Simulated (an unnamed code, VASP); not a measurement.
# Timings for AlBAs2: PBE, G₀W₀@PBE and more

The system is a crystal of composition AlBAs2. A run at the G₀W₀@PBE level (4 atoms, 4×4×2 k mesh) finished in 9.3 min in VASP, with 1 MPI rank on an AMD EPYC (Zen 5).

Cell: 4 atoms, space group P-4m2, edges of 3.661, 3.661 and 5.413 Å, angles of 90°, 18.14 Å³ per atom. Single points, run with VASP 6.6.1. Settings: no spin polarisation.

| Method | Basis | k mesh | Gap (eV) | Pressure (GPa) | Largest force (eV/Å) | Wall time | Hardware | Notes |
| --- | --- | --- | --- | --- | --- | --- | --- | --- |
| PBE | PAW (Al, As, B), 520 eV | 8×8×6 | 0.69 | 2.1 | 0.140 | 75 s | 1 MPI rank, AMD EPYC 7R13 (Zen 3) | also forces and stress |
| r²SCAN | PAW (Al, As, B), 520 eV | 8×8×6 | 0.95 | 0.0 | 0.020 | 6.5 min | 1 MPI rank, AMD EPYC 7R13 (Zen 3) | also forces and stress |
| HSE06 | PAW (Al, As, B), 520 eV | 4×4×2 | 1.44 | −0.5 | 0.129 | 5.4 min | 1 MPI rank, Intel Xeon Platinum 8488C (Sapphire Rapids) | also forces, stress and fields on a grid |
| HSE06 | PAW (Al, As, B), 420 eV | 4×4×4 | 1.43 | −0.5 | 0.117 | 10 min | 1 MPI rank, Intel Xeon | also forces and stress |
| G₀W₀@LDA | PAW (Al_GW, As_GW, B_GW), 500 eV | 4×4×2 | 1.24 | – | – | 6.7 min | 1 MPI rank, AMD EPYC (Zen 5) | 280 bands; screening to 140 eV; PRECFOCK = Fast |
| G₀W₀@PBE | PAW (Al_GW, As_GW, B_GW), 500 eV | 4×4×2 | 1.32 | – | – | 9.3 min | 1 MPI rank, AMD EPYC (Zen 5) | 310 bands; screening to 150 eV; PRECFOCK = Fast |
| G₀W₀@r²SCAN | PAW (Al_GW, As_GW, B_GW), 500 eV | 4×4×2 | 1.45 | – | – | 8.3 min | 1 MPI rank, Intel Xeon | 280 bands; screening to 140 eV; PRECFOCK = Fast |

With matching settings and hardware, r²SCAN took about 5.2 times as long as PBE. No ratio to PBE is drawn for the other higher levels, since the runs differ in hardware and settings. From PBE to r²SCAN the gap goes from 0.69 to 0.95 eV. The 1.24 eV of G₀W₀@LDA is a quasiparticle gap; its starting point has 0.62 eV. The times of r²SCAN, HSE06 (4×4×2 mesh) and HSE06 (4×4×4 mesh) include a first step with PBE, which took 59 s, 8.6 s and 11 s. Of the 8.3 min for G₀W₀@r²SCAN, the GW step itself took 4.2 min.

The cell is the same as above. Single points, run with the unnamed code. Settings: no spin polarisation.

| Method | Basis | k mesh | Gap (eV) | Pressure (GPa) | Largest force (eV/Å) | Notes |
| --- | --- | --- | --- | --- | --- | --- |
| PBE | PAW, 420 eV | 6×6×4 | 0.69 | 1.9 | 0.152 | also forces and stress |
| r²SCAN | PAW, 500 eV | 6×6×4 | 0.95 | 0.0 | 0.001 | also forces and stress |
| HSE06 | PAW, 420 eV | 4×4×2 | 1.43 | −0.2 | 0.153 | also forces and stress |
| G₀W₀@PBE | PAW, 420 eV | 4×4×2 | 1.33 | – | – | 272 empty bands; screening to 140 eV; plasmon pole |

No ratio to PBE is drawn for r²SCAN, HSE06 or G₀W₀@PBE, since the runs differ in hardware or settings. The 1.33 eV of G₀W₀@PBE is a quasiparticle gap; its starting point has 0.69 eV.

Starting cell: 8 atoms, space group P-4m2, edges of 3.686, 3.686 and 10.834 Å, angles of 90°, 18.40 Å³ per atom. Relaxation of cell and atoms, run with VASP 6.6.1. Settings: plane waves to 550 eV with PAW (Al, As, B); a 6×6×2 k mesh; no spin polarisation. r²SCAN took 20 min with 1 MPI rank on an Intel Xeon Platinum 8375C (Ice Lake). Result: relaxed volume 18.05 Å³/atom, gap 0.83 eV.

The time of r²SCAN includes a first relaxation with PBE, which took 2.2 min.

Each step of the G₀W₀@PBE (VASP) run was launched with `mpirun -np 1 vasp_std > vasp.out`.

Times are wall-clock times, each measured once on a shared host, where other jobs can slow it. Gaps are read on the k mesh, which can miss the band edges. Results belong to these settings; their convergence is not shown here.
